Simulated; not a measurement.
# The cost of calculations on Ge2O4

Ge2O4 has 6 atoms, and is taken here with a charge of +1 and with spin multiplicity 2. A run at the CCSD(T)/def2-SVP level (120 basis functions) needed 80 s, on 4 threads of an Arm Neoverse V2, building on an earlier run. Every run below took under five minutes.

Neighbour distances: Ge–O 1.90 to 1.92 Å, O–O 1.37 Å. Single points, run with an electronic-structure code. Settings: unrestricted; no search from other starts. Each run used 4 threads of an Arm Neoverse V2.

| Method | Basis | Energy (hartree) | Correlation energy (hartree) | Wall time | Notes |
| --- | --- | --- | --- | --- | --- |
| PBE-D4 | def2-TZVP (220 functions) | −4453.71557 | – | 4.1 s | started from an earlier run; also forces |
| r²SCAN-D4 | def2-TZVP (220 functions) | −4454.44261 | – | 9.5 s | started from an earlier run |
| HF | STO-3G (56 functions) | −4398.61186 | – | 1.0 s |  |
| CAM-B3LYP-D4 | def2-TZVP (220 functions) | −4454.74115 | – | 20 s | started from an earlier run |
| PBE0-D4 | def2-TZVP (220 functions) | −4453.75469 | – | 8.5 s | started from an earlier run |
| r²SCAN0-D4 | def2-TZVP (220 functions) | −4454.31707 | – | 14 s | started from an earlier run |
| MP2 | def2-TZVP (220 functions) | −4451.18759 | −1.34505 | 12 s | 22 frozen orbitals; started from an earlier run |
| CCSD(T) | def2-SVP (120 functions) | −4450.11277 | −1.18928 | 80 s | 22 frozen orbitals; started from an earlier run |

No ratio to PBE-D4/def2-TZVP is drawn for the higher levels, since the runs differ in settings. ⟨S²⟩ of the unrestricted determinant reaches 1.39, against 0.75 for a pure spin state. The T1 diagnostic reaches 0.053, so coupled cluster is less dependable here than usual.

The CCSD(T)/def2-SVP run was launched with `dft run in.yaml --threads 4 --pin off --events-out ev --progress --plain --max-ram 4787MiB`.

Each time is the wall time of a single run on a host shared with other jobs, which makes it rough. The program was a development build of December 2026, and later builds may differ in speed. The results hold for the settings shown, and need not be converged.
